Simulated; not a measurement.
# SiNHSO: results and run times by method

SiNHSO (SMILES O=[Si]=NS) has 5 atoms, and is taken here as neutral and with spin multiplicity 1. A run at the r²SCAN-D4/def2-SVP level (69 basis functions) took 1.7 s, on 1 thread of an Arm Neoverse V1. Every run below took under ten seconds.

Neighbour distances: N–S 1.72 Å, Si–O 1.50 Å, Si–N 1.61 Å, S–H 1.34 Å. Single points, run with an electronic-structure code. Each run used 1 thread of an Arm Neoverse V1.

| Method | Basis | Energy (hartree) | Wall time | Notes |
| --- | --- | --- | --- | --- |
| r²SCAN-D4 | def2-SVP (69 functions) | −817.75880 | 1.7 s | no search from other starts |
| HF | STO-3G (29 functions) | −806.75606 | 0.16 s |  |

No ratio is drawn from the two times, since the runs differ in settings.

The r²SCAN-D4/def2-SVP run was launched with `dft run input.yaml --threads 1 --pin off --max-ram 2610MiB --events-out events.jsonl --progress --plain --runs-dir runs`.

Times are wall-clock times, each measured once on a shared host, where other jobs can slow it. The times of the program are those of a development build of December 2026. Unless noted, its times include a search for a lower state from other starts. The results hold for the settings shown, and need not be converged.
